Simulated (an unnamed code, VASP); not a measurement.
# Timings for CaCl2: PBE, G₀W₀@PBE and more

The system is a crystal of composition CaCl2. A run at the G₀W₀@PBE level (3 atoms, 4×4×4 k mesh) needed 3.8 min in the unnamed code, on 2 threads of an Arm Neoverse V1.

Cell: 3 atoms, space group Fm-3m, edges of 4.738 Å, angles of 60°, 25.07 Å³ per atom. Single points, run with the unnamed code. Settings: no spin polarisation.

| Method | Basis | k mesh | Gap (eV) | Pressure (GPa) | Correlation energy (eV/atom) | Wall time | Hardware | Notes |
| --- | --- | --- | --- | --- | --- | --- | --- | --- |
| PBE | PAW, 420 eV | 4×4×4 | 4.86 | 0.8 | – | 0.31 s | 4 threads, Intel Xeon Platinum 8488C (Sapphire Rapids) | also forces, stress and fields on a grid |
| r²SCAN | PAW, 500 eV | 6×6×6 | 5.36 | 0.0 | – | 2.8 s | 2 threads, Arm Neoverse V1 | also forces, stress, bands on a path and fields on a grid |
| HF | PAW, 420 eV | 4×4×4 | 13.48 | 4.4 | – | 30 s | 2 threads, Arm Neoverse V1 | also forces, stress and bands on a path |
| HSE06 | PAW, 420 eV | 4×4×4 | 6.29 | 0.3 | – | 8.0 s | 4 threads, Intel Xeon Platinum 8488C (Sapphire Rapids) | also forces, stress and fields on a grid |
| PBE0 | PAW, 420 eV | 4×4×4 | 7.04 | 0.3 | – | 27 s | 2 threads, Arm Neoverse V1 | also forces, stress, bands on a path and fields on a grid |
| RPA@PBE | norm-conserving potentials, 925 eV | 4×4×4 | – | – | −13.045 | 3.3 min | 1 × NVIDIA H100 + 2 threads, AMD EPYC 7R13 (Zen 3) | response to 236 eV, extrapolated; also fields on a grid |
| G₀W₀@HSE06 | PAW, 420 eV | 4×4×4 | 7.97 | – | – | 24 s | 1 × NVIDIA H100 + 2 threads, AMD EPYC 7R13 (Zen 3) | 412 empty bands; screening to 180 eV; contour deformation |
| G₀W₀@LDA | PAW, 420 eV | 4×4×4 | 7.15 | – | – | 55 s | 2 threads, Arm Neoverse V1 | 282 empty bands; screening to 140 eV; contour deformation |
| G₀W₀@PBE | PAW, 420 eV | 4×4×4 | 7.83 | – | – | 3.8 min | 2 threads, Arm Neoverse V1 | 557 empty bands; screening to 220 eV; contour deformation |

No ratio to PBE is drawn for the higher levels, because of different hardware or settings or a very short run. The gap is 1.43 eV wider with HSE06 than with PBE. The 7.97 eV of G₀W₀@HSE06 is a quasiparticle gap; its starting point has 6.29 eV.

The cell is the same as above. Single points, computed with VASP 6.6.1. Settings: no spin polarisation.

| Method | Basis | k mesh | Gap (eV) | Pressure (GPa) | Hardware | Notes |
| --- | --- | --- | --- | --- | --- | --- |
| PBE | PAW (Ca_sv, Cl), 520 eV | 6×6×6 | 4.87 | 0.9 | 1 MPI rank, Intel Xeon Platinum 8375C (Ice Lake) |  |
| r²SCAN | PAW (Ca_sv, Cl), 520 eV | 6×6×6 | 5.39 | 0.1 | 1 MPI rank, Intel Xeon Platinum 8375C (Ice Lake) | also fields on a grid |
| HF | PAW (Ca_sv, Cl), 400 eV | 4×4×4 | 13.51 | 4.3 | 1 MPI rank, Intel Xeon Platinum 8559C (Emerald Rapids) |  |
| PBE0 | PAW (Ca_sv, Cl), 400 eV | 4×4×4 | 7.05 | 0.3 | 1 MPI rank, Intel Xeon Platinum 8559C (Emerald Rapids) | also fields on a grid |
| G₀W₀@r²SCAN | PAW (Ca_sv_GW, Cl_GW), 500 eV | 6×6×6 | 7.83 | – | 1 MPI rank, Intel Xeon Platinum 8559C (Emerald Rapids) | 134 bands; screening to 80 eV; PRECFOCK = Fast |

From PBE to r²SCAN the gap goes from 4.87 to 5.39 eV. The 7.83 eV of G₀W₀@r²SCAN is a quasiparticle gap; its starting point has 5.37 eV.

The starting cell is the same as above. Relaxation of cell and atoms, run with the unnamed code. Settings: plane waves to 420 eV with PAW; a 4×4×4 k mesh; no spin polarisation. HSE06 took 24 s on 2 threads of an Arm Neoverse V1. Result: relaxed volume 25.29 Å³/atom, gap 6.29 eV.

Starting cell: 3 atoms, space group Fm-3m, edges of 4.770 Å, angles of 60°, 25.59 Å³ per atom. Relaxations of cell and atoms, computed with the unnamed code. Settings: a 6×6×6 k mesh; no spin polarisation. Each one ran with 2 threads of an Arm Neoverse V1.

| Method | Basis | Relaxed volume (Å³/atom) | Gap (eV) | Wall time |
| --- | --- | --- | --- | --- |
| PBEsol | PAW, 420 eV | 24.25 | 4.70 | 2.1 s |
| r²SCAN | PAW, 500 eV | 25.07 | 5.36 | 6.6 s |

No cost ratio is given, since the runs differ in settings.

The G₀W₀@PBE run was launched with `dft run input.yaml --threads 2 --pin off --max-ram 2211MiB --backend cpu --events-out ev --progress --plain --runs-dir out`.

Times are wall-clock times, each measured once on a host shared with other jobs, which makes it rough. Other jobs may have used the GPU too. The unnamed code was a development build of December 2026, and later builds may differ in speed. Gaps are read on the k mesh, which can miss the band edges. The results hold for the settings shown, and need not be converged.
